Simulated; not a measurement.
# How long does CCSD(T) take for C4H4BFO?

C4H4BFO (SMILES Bc1cc(F)co1) has 11 atoms, and is taken here as neutral and with spin multiplicity 1. A run at the CCSD(T)/def2-SVP level (118 basis functions) finished in 35 s, on 2 threads of an Intel Xeon at 2.5 GHz (Skylake/Cascade Lake). Every run below took under a minute.

Neighbour distances include: C–F 1.33 Å, C–O 1.34 to 1.40 Å, C–C 1.39 to 1.41 Å, B–C 1.52 Å. Single points, computed with an electronic-structure code. Hardware for each run: 2 threads of an Intel Xeon at 2.5 GHz (Skylake/Cascade Lake).

| Method | Basis | Energy (hartree) | Correlation energy (hartree) | Wall time | Notes |
| --- | --- | --- | --- | --- | --- |
| MP2 | def2-TZVPP (273 functions) | −354.06907 | −1.20214 | 21 s | 7 frozen orbitals |
| CCSD(T) | def2-SVP (118 functions) | −353.48894 | −1.03463 | 35 s | 7 frozen orbitals |

No cost ratio is given, since the runs differ in settings.

Another geometry was used too. Neighbour distances include: C–F 1.34 Å, C–O 1.33 to 1.36 Å, C–C 1.37 to 1.40 Å, B–C 1.52 Å. Single point, run with an electronic-structure code. Settings: def2-SVP (118 functions); no search from other starts. r²SCAN-D4 took 5.7 s on 2 threads of an Intel Xeon at 2.5 GHz (Skylake/Cascade Lake). Result: energy −354.24352 hartree, HOMO–LUMO gap 3.72 eV.

The CCSD(T)/def2-SVP run was launched with `dft run input.yaml --threads 2 --pin off --max-ram 5220MiB --events-out events.jsonl --progress --plain --runs-dir runs`.

Times are wall-clock times, each measured once on a host shared with other jobs, which makes it rough. The program was a development build of December 2026, and later builds may differ in speed. Unless noted, its times include a search for a lower state from other starts. The results hold for the settings shown, and need not be converged.
